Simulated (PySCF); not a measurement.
# C4H7FNSi: results and run times by method

C4H7FNSi (SMILES C[Si+](C)C(F)C#N) has 14 atoms, and is taken here with a charge of +1 and with spin multiplicity 1. A TDDFT calculation at the PBE0/def2-SVPD level (203 basis functions) finished in 27 s in PySCF, on 1 thread of an Intel Xeon Platinum 8488C (Sapphire Rapids). Every run below took under a minute.

Neighbour distances include: Si–C 1.87 to 1.94 Å, C–F 1.38 Å, C–N 1.14 Å, C–C 1.45 Å. TDDFT calculations with polarisability, computed with PySCF 2.14.0 (with in-house routines). Settings: density fitting. Hardware for each run: 1 thread of an Intel Xeon Platinum 8488C (Sapphire Rapids).
- PBE0 (def2-SVPD, 203 functions; 6 singlets and 2 triplets): 27 s; lowest singlet excitation 3.94 eV, HOMO–LUMO gap 5.22 eV
- ωB97X (3-21G, 81 functions; 1 singlet; Tamm–Dancoff): 5.9 s; lowest singlet excitation 4.16 eV, HOMO–LUMO gap 9.38 eV

No cost ratio is given, since the runs differ in settings.

Each time is the wall time of a single run on a host shared with other jobs, which makes it rough. The results hold for the settings shown, and need not be converged.
